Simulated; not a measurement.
# How long does r²SCAN take for CuSiSbHO?

CuSiSbHO has 5 atoms, and is taken here with a charge of −1 and with spin multiplicity 1. A run at the r²SCAN-D4/def2-SVPD level (121 basis functions) finished in 4.5 s, on 2 threads of an Intel Xeon Platinum 8488C (Sapphire Rapids).

Neighbour distances include: Cu–Sb 2.28 Å, Si–Sb 3.00 Å, Cu–Si 2.28 Å, Si–O 1.51 Å. Single points, run with an electronic-structure code. Each one ran with 2 threads of an Intel Xeon Platinum 8488C (Sapphire Rapids).

| Method | Basis | Energy (hartree) | Wall time | Notes |
| --- | --- | --- | --- | --- |
| r²SCAN-D4 | def2-SVPD (121 functions) | −2245.79159 | 4.5 s | no search from other starts; core potential |
| HF | STO-3G (60 functions) | −8231.59725 | 13 s |  |

No ratio is drawn from the two times, since the runs differ in settings.

The r²SCAN-D4/def2-SVPD run was launched with `dft run input.yaml --threads 2 --pin off --max-ram 4350MiB --events-out events.jsonl --progress --plain --runs-dir runs`.

Each time is the wall time of a single run on a host shared with other jobs, which makes it rough. The times of the program are those of a development build of December 2026. Unless noted, its times include a search for a lower state from other starts. Results belong to these settings; their convergence is not shown here.
